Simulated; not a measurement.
# GaAl5 at 2 levels of theory: results, times and hardware

GaAl5 has 6 atoms, and is taken here with a charge of −1 and with spin multiplicity 2. A run at the PBE0-D4/def2-TZVPD level (269 basis functions) needed 58 s, on 4 threads of an Arm Neoverse V2.

Neighbour distances: Ga–Al 2.50 to 2.59 Å, Al–Al 2.52 to 2.84 Å. Single points, run with an electronic-structure code. Settings: def2-TZVPD (269 functions); unrestricted; no search from other starts. Each run used 4 threads of an Arm Neoverse V2.
- PBE-D4 (started from an earlier run): 11 s; energy −3136.18150 hartree
- PBE0-D4: 58 s; energy −3136.30160 hartree

No ratio is drawn from the two times, since the runs differ in settings.

The PBE0-D4 run was launched with `dft run in.yaml --threads 4 --pin off --events-out ev --progress --plain --max-ram 4787MiB`.

Each time is the wall time of a single run on a host shared with other jobs, which makes it rough. The program was a development build of December 2026, and later builds may differ in speed. The results hold for the settings shown, and need not be converged.
